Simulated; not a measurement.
# How long does CCSD(T) take for SiNH3OClF?

SiNH3OClF (SMILES NO[SiH](F)Cl) has 8 atoms, and is taken here as neutral and with spin multiplicity 1. A run at the CCSD(T)/def2-SVP level (93 basis functions) needed 9.0 s, on 1 thread of an Intel Xeon Platinum 8259CL (Cascade Lake).

Neighbour distances include: Si–Cl 2.06 Å, Si–F 1.61 Å, Si–O 1.67 Å, N–O 1.45 Å. Single points, run with an electronic-structure code. Each one ran with 1 thread of an Intel Xeon Platinum 8259CL (Cascade Lake).
- MP2 (def2-TZVPP, 219 functions; 13 frozen orbitals): 8.7 s; energy −980.17032 hartree, correlation energy −1.00512 hartree
- CCSD(T) (def2-SVP, 93 functions; 13 frozen orbitals): 9.0 s; energy −979.41895 hartree, correlation energy −0.81873 hartree

No cost ratio is given, since the runs differ in settings.

Another geometry was used too. Neighbour distances include: Si–Cl 2.00 Å, Si–F 1.60 Å, Si–O 1.62 Å, N–O 1.43 Å. Single point, computed with an electronic-structure code. Settings: def2-SVP (93 functions); no search from other starts. r²SCAN-D4 took 2.2 s on 1 thread of an Intel Xeon Platinum 8259CL (Cascade Lake). Result: energy −980.81907 hartree, HOMO–LUMO gap 6.36 eV.

The CCSD(T)/def2-SVP run was launched with `dft run input.yaml --threads 1 --pin off --max-ram 2610MiB --events-out events.jsonl --progress --plain --runs-dir runs`.

Times are wall-clock times, each measured once on a host shared with other jobs, which makes it rough. The times of the program are those of a development build of December 2026. Unless noted, its times include a search for a lower state from other starts. Results belong to these settings; their convergence is not shown here.
